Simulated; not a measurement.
# Li8LaNb7O23 at 3 levels of theory: results, times and hardware

The system is a supercell of composition Li8LaNb7O23 with a charge of −1 per cell. A run at the HSE06 level (39 atoms, 1×1×1 shifted k mesh) finished in 72 s, on 8 threads of an Intel Xeon Platinum 8488C (Sapphire Rapids), building on an earlier run.

Cell: 39 atoms, edges of 5.550, 11.101 and 11.101 Å, angles of 55.7°, 11.18 Å³ per atom. Single points with forces, run with an electronic-structure code. Settings: a 1×1×1 shifted k mesh; spin-polarised; total moment held. Hardware for each run: 8 threads of an Intel Xeon Platinum 8488C (Sapphire Rapids).

| Method | Basis | Gap (eV) | Largest force (eV/Å) | Net moment (μB) | Wall time | Notes |
| --- | --- | --- | --- | --- | --- | --- |
| PBE | PAW (an earlier set), 550 eV | 0.46 | 0.022 | 1.00 | 9.5 s |  |
| r²SCAN | PAW (an earlier set), 500 eV | 0.69 | 0.361 | 1.00 | 18 s |  |
| HSE06 | PAW (an earlier set), 420 eV | 1.36 | 0.789 | 1.00 | 72 s | started from an earlier run; also populations, field gradients and analysis of states |

No ratio to PBE is drawn for r²SCAN or HSE06, since the runs differ in settings. At one k point in this cell, the results of HSE06 may be off.

The HSE06 run was launched with `dft run input.yaml --threads 8 --pin off --max-ram 18841MiB --backend cpu --events-out ev --progress --plain --runs-dir out`.

Times are wall-clock times, each measured once on a host shared with other jobs, which makes it rough. The program was a development build of December 2026, and later builds may differ in speed. With spin, its times can include a search for a lower state. Gaps lie between the cell's highest filled and lowest empty level on the k mesh. The 1×1×1 mesh is coarse, and a denser one would cost more. The results hold for the settings shown, and need not be converged.
